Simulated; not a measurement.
# What PBE and RPA@PBE cost for Al3

Al3 has 3 atoms, and is taken here as neutral and with spin multiplicity 2. A run at the RPA@PBE/def2-TZVP level (111 basis functions) needed 1.2 s, on 2 threads of an Intel Xeon 6975P-C (Granite Rapids), building on an earlier run. Every run below took under five minutes.

Neighbour distances: Al–Al 2.51 Å. Single points, computed with an electronic-structure code. Settings: unrestricted; no search from other starts. Each one ran with 2 threads of an Intel Xeon 6975P-C (Granite Rapids).

| Method | Basis | Energy (hartree) | Correlation energy (hartree) | Wall time | Notes |
| --- | --- | --- | --- | --- | --- |
| BLYP-D4 | def2-TZVP (111 functions) | −727.25719 | – | 0.90 s | started from an earlier run |
| PBE-D4 | def2-TZVP (111 functions) | −726.83926 | – | 1.1 s | started from an earlier run; also forces |
| B97M-V | def2-TZVP (111 functions) | −727.04964 | – | 3.9 s | started from an earlier run |
| r²SCAN-D4 | def2-TZVP (111 functions) | −727.14637 | – | 8.5 s | started from an earlier run |
| HF | 6-31G (39 functions) | −725.59409 | – | 0.45 s |  |
| HSE06-D4 | def2-TZVP (111 functions) | −726.87556 | – | 2.8 s | started from an earlier run |
| r²SCANh-D4 | def2-TZVP (111 functions) | −727.13896 | – | 37 s | started from an earlier run |
| ωB97M-V | def2-TZVP (111 functions) | −727.17215 | – | 9.5 s | started from an earlier run |
| MP2 | def2-TZVP (111 functions) | −725.83984 | −0.15526 | 2.4 s | 15 frozen orbitals; started from an earlier run |
| RPA@PBE | def2-TZVP (111 functions) | −726.01772 | −0.37915 | 1.2 s | 15 frozen orbitals; started from an earlier run |

No ratio to PBE-D4/def2-TZVP is drawn for the higher levels, since the runs differ in settings. ⟨S²⟩ of the unrestricted determinant reaches 1.93, against 0.75 for a pure spin state.

Neighbour distances: Al–Al 2.51 Å. Single points, run with an electronic-structure code. Settings: def2-TZVPP; unrestricted. Each run used 2 threads of an AMD EPYC 9B45 (Zen 5).

| Method | Energy (hartree) | Correlation energy (hartree) | Wall time | Notes |
| --- | --- | --- | --- | --- |
| PBE-D4 | −726.83937 | – | 8.2 s |  |
| B2PLYP | −726.87111 | – | 21 s | 15 frozen orbitals |
| CCSD(T) | −725.89933 | −0.21426 | 19 s | 15 frozen orbitals |

No ratio to PBE-D4 is drawn for B2PLYP or CCSD(T), because of different settings or searches for a lower state. ⟨S²⟩ of the unrestricted determinant reaches 1.92, against 0.75 for a pure spin state. The T1 diagnostic reaches 0.092, so coupled cluster is less dependable here than usual.

The starting geometry is the same as just above. Geometry optimisations, run with an electronic-structure code. Settings: def2-TZVPP; unrestricted. Each run used 2 threads of an Intel Xeon Platinum 8259CL (Cascade Lake).

| Method | Energy (hartree) | Dipole (D) | Wall time |
| --- | --- | --- | --- |
| PBE-D4 | −726.83940 | 0.00 | 49 s |
| r²SCAN-D4 | −727.14656 | 0.01 | 4.5 min |
| B3LYP-D4 | −727.29162 | 0.00 | 83 s |

No ratio to PBE-D4 is drawn for r²SCAN-D4 or B3LYP-D4, because of possibly different numbers of steps. ⟨S²⟩ of the unrestricted determinant reaches 0.90, against 0.75 for a pure spin state.

The RPA@PBE/def2-TZVP run was launched with `dft run in.yaml --threads 2 --pin off --events-out ev --progress --plain --max-ram 4352MiB`.

Times are wall-clock times, each measured once on a host shared with other jobs, which makes it rough. The program was a development build of December 2026, and later builds may differ in speed. Unless noted, its times include a search for a lower state from other starts. Results belong to these settings; their convergence is not shown here.
